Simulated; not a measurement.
# Timings for C3HFS: HF and r²SCAN

C3HFS (SMILES FC#C[CH+][S]) has 6 atoms, and is taken here with a charge of +1 and with spin multiplicity 2. A run at the r²SCAN-D4/def2-SVP level (79 basis functions) took 6.6 s, on 1 thread of an Intel Xeon at 2.5 GHz (Skylake/Cascade Lake). Every run below took under ten seconds.

Neighbour distances: C–S 1.62 Å, C–F 1.24 Å, C–C 1.22 to 1.37 Å, C–H 1.10 Å. Single points, run with an electronic-structure code. Settings: unrestricted. Each run used 1 thread of an Intel Xeon at 2.5 GHz (Skylake/Cascade Lake).
- r²SCAN-D4 (def2-SVP, 79 functions; no search from other starts): 6.6 s; energy −612.07602 hartree
- HF (STO-3G, 30 functions): 2.8 s; energy −603.67236 hartree

No ratio is drawn from the two times, since the runs differ in settings. ⟨S²⟩ of the unrestricted determinant reaches 1.36, against 0.75 for a pure spin state.

The r²SCAN-D4/def2-SVP run was launched with `dft run input.yaml --threads 1 --pin off --max-ram 2610MiB --events-out events.jsonl --progress --plain --runs-dir runs`.

Times are wall-clock times, each measured once on a shared host, where other jobs can slow it. The program was a development build of December 2026, and later builds may differ in speed. Unless noted, its times include a search for a lower state from other starts. Results belong to these settings; their convergence is not shown here.
